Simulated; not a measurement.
Mg5Se2 at 2 levels of theory: results, times and hardware

The system is a crystal of composition Mg5Se2. A run at the r²SCAN level (7 atoms, 12×12×4 k mesh) took 32 s, on 1 thread of an Intel Xeon 6975P-C (Granite Rapids). Every run below took under a minute.

Cell: 7 atoms, space group P-3m1, edges of 3.730, 3.730 and 13.930 Å, angles of 90°, 90° and 120°, 23.98 Å³ per atom. Single points with forces and stress, run with an electronic-structure code. Settings: no spin polarisation. Hardware for each run: 1 thread of an Intel Xeon 6975P-C (Granite Rapids).

Method  Basis        k mesh   Gap (eV)  Pressure (GPa)  Largest force (eV/Å)  Wall time
PBE     PAW, 420 eV  6×6×2    none      −0.1            0.135                 3.3 s
r²SCAN  PAW, 500 eV  12×12×4  none      −1.0            0.109                 32 s

No ratio is drawn from the two times, since the runs differ in settings.

The r²SCAN run was launched with:
    dft run input.yaml --threads 1 --pin off --max-ram 2560MiB --backend cpu --events-out ev --progress --plain --runs-dir out

Each time is the wall time of a single run on a shared host, where other jobs can slow it. The times of the program are those of a development build of December 2026. Results belong to these settings; their convergence is not shown here.
